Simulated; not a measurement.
How long does CCSD(T) take for CCaP?

CCaP (SMILES P#[C][Ca]) has 3 atoms, and is taken here as neutral and with spin multiplicity 2. A run at the CCSD(T)/def2-TZVPP level (109 basis functions) needed 18 s, on 2 threads of an Arm Neoverse N1. Every run below took under a minute.

Neighbour distances: Ca–C 2.32 Å, C–P 1.56 Å. Single points, run with an electronic-structure code. Settings: unrestricted. Each run used 2 threads of an Arm Neoverse N1.

Method   Basis                       Energy (hartree)  Correlation energy (hartree)  Dipole (D)  Wall time  Notes
PBE0     def2-TZVPD (116 functions)  −1056.64169       –                             3.42        16 s       also forces
CCSD(T)  def2-TZVPP (109 functions)  −1055.86851       −0.52556                      –           18 s       11 frozen orbitals

No cost ratio is given, since the runs differ in settings. ⟨S²⟩ of the unrestricted determinant reaches 1.24, against 0.75 for a pure spin state. The T1 diagnostic reaches 0.062, so coupled cluster is less dependable here than usual.

Another geometry was used too. Neighbour distances: Ca–C 2.34 Å, C–P 1.57 Å. Single point, computed with an electronic-structure code. Settings: def2-SVP (56 functions); unrestricted; no search from other starts. r²SCAN-D4 took 3.3 s on 2 threads of an Arm Neoverse N1. Result: energy −1056.66911 hartree.

The CCSD(T)/def2-TZVPP run was launched with:
    dft run input.yaml --threads 2 --pin off --max-ram 4350MiB --events-out events.jsonl --progress --plain --runs-dir runs

Each time is the wall time of a single run on a host shared with other jobs, which makes it rough. The program was a development build of December 2026, and later builds may differ in speed. Unless noted, its times include a search for a lower state from other starts. Results belong to these settings; their convergence is not shown here.
